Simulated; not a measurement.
# How long does r²SCAN take for Na2MgPb?

The system is a crystal of composition Na2MgPb. A run at the r²SCAN level (8 atoms, 8×8×4 k mesh) needed 2.0 min, on 1 thread of an Arm Neoverse V2, building on an earlier run.

Starting cell: 8 atoms, space group P6_3/mmc, edges of 5.110, 5.110 and 10.171 Å, angles of 90°, 90° and 120°, 28.75 Å³ per atom. Relaxations of cell and atoms, computed with an electronic-structure code. Settings: no spin polarisation.

| Method | Basis | k mesh | Relaxed volume (Å³/atom) | Gap (eV) | Wall time | Hardware |
| --- | --- | --- | --- | --- | --- | --- |
| LDA | PAW (an earlier set), 420 eV | 7×7×3 | 26.77 | none | 23 s | 2 threads, Intel Xeon Platinum 8488C (Sapphire Rapids) |
| PBE | PAW (an earlier set), 420 eV | 7×7×3 | 29.48 | none | 21 s | 2 threads, Intel Xeon Platinum 8488C (Sapphire Rapids) |
| PBE | PAW, 420 eV | 12×12×4 | 29.47 | none | 39 s | 1 thread, AMD EPYC 9R45 (Zen 5) |

No ratio to PBE (7×7×3 mesh) is drawn for LDA or PBE (12×12×4 mesh), because of different hardware or settings or possibly different numbers of steps.

Another cell: 8 atoms, space group P6_3/mmc, edges of 5.090, 5.090 and 10.131 Å, angles of 90°, 90° and 120°, 28.41 Å³ per atom. Single point with forces, stress, bands on a path, DOS, Bader charges, populations and fields on a grid, computed with an electronic-structure code. Settings: plane waves to 500 eV with PAW; an 8×8×4 k mesh; no spin polarisation; started from an earlier run. r²SCAN took 2.0 min on 1 thread of an Arm Neoverse V2. Result: no gap, pressure 0.1 GPa, largest force 0.017 eV/Å.

The r²SCAN run was launched with `dft run input.yaml --threads 1 --pin off --max-ram 2560MiB --backend cpu --events-out ev --progress --plain --runs-dir out`.

Times are wall-clock times, each measured once on a shared host, where other jobs can slow it. The program was a development build of December 2026, and later builds may differ in speed. Results belong to these settings; their convergence is not shown here.
